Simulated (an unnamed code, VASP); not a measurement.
# Timings for Pt2B: PBE and r²SCAN

The system is a crystal of composition Pt2B. A relaxation of cell and atoms at the r²SCAN level (3 atoms, 6×6×6 k mesh) finished in 3.3 min in VASP, with 1 MPI rank on an AMD EPYC 7R43 (Zen 3).

Starting cell: 3 atoms, space group Fm-3m, edges of 3.777 Å, angles of 60°, 12.70 Å³ per atom. Relaxation of cell and atoms, computed with VASP 6.6.1. Settings: plane waves to 600 eV with PAW (B, Pt); a 6×6×6 k mesh; no spin polarisation. r²SCAN took 3.3 min with 1 MPI rank on an AMD EPYC 7R43 (Zen 3). Result: relaxed volume 12.95 Å³/atom, no gap.

The time of r²SCAN includes a first step with PBE, which took 14 s.

Starting cell: 3 atoms, space group Fm-3m, edges of 3.825 Å, angles of 60°, 13.19 Å³ per atom. Relaxation of cell and atoms, run with the unnamed code. Settings: plane waves to 420 eV with PAW; a 12×12×12 k mesh; no spin polarisation; PBE. Result: relaxed volume 13.16 Å³/atom, no gap.

Each step of the r²SCAN run was launched with `mpirun -np 1 vasp_std > vasp.out`.

Times are wall-clock times, each measured once on a shared host, where other jobs can slow it. The unnamed code was a development build of December 2026. Results belong to these settings; their convergence is not shown here.
